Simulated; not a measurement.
# Timings for C2H5BClF: PBE, CCSD(T) and more

C2H5BClF (SMILES BCC(F)Cl) has 10 atoms, and is taken here as neutral and with spin multiplicity 1. A run at the CCSD(T)/def2-TZVPP level (236 basis functions) finished in 1.9 min, on 4 threads of an Arm Neoverse V1. Every run below took under five minutes.

Neighbour distances include: C–Cl 1.79 Å, C–F 1.36 Å, C–C 1.50 Å, B–C 1.56 Å. Single points, run with an electronic-structure code. Each one ran with 4 threads of an Arm Neoverse V1.

| Method | Basis | Energy (hartree) | Correlation energy (hartree) | HOMO–LUMO gap (eV) | Dipole (D) | Wall time | Notes |
| --- | --- | --- | --- | --- | --- | --- | --- |
| PBE-D4 | def2-TZVPP (236 functions) | −663.75363 | – | 4.39 | 1.86 | 2.1 s | also forces |
| r²SCAN-D4 | def2-TZVPP (236 functions) | −664.04740 | – | 5.13 | 1.99 | 4.3 s | also forces |
| PBE0-D4 | def2-TZVPP (236 functions) | −663.80998 | – | 6.88 | – | 2.5 s |  |
| ωB97M-V | def2-TZVPP (236 functions) | −664.08166 | – | 11.14 | 1.98 | 10 s | also forces |
| ωB97X-V | def2-TZVPP (236 functions) | −664.05835 | – | 11.58 | – | 7.0 s |  |
| B2PLYP | def2-TZVPP (236 functions) | −663.90014 | – | – | – | 4.6 s | 9 frozen orbitals |
| MP2 | def2-QZVPP (448 functions) | −663.31475 | −0.94940 | – | – | 18 s | 9 frozen orbitals |
| CCSD(T) | def2-TZVPP (236 functions) | −663.30264 | −0.95919 | – | – | 1.9 min | 9 frozen orbitals |

On like hardware and at like settings, r²SCAN-D4/def2-TZVPP took about 2.1 times as long as PBE-D4/def2-TZVPP, and ωB97M-V/def2-TZVPP about 4.9 times. No ratio to PBE-D4/def2-TZVPP is drawn for the other higher levels, since the runs differ in settings.

The CCSD(T)/def2-TZVPP run was launched with `dft run in.yaml --threads 4 --pin off --events-out ev --progress --plain --max-ram 10444MiB`.

Each time is the wall time of a single run on a shared host, where other jobs can slow it. The times of the program are those of a development build of December 2026. Unless noted, its times include a search for a lower state from other starts. The results hold for the settings shown, and need not be converged.
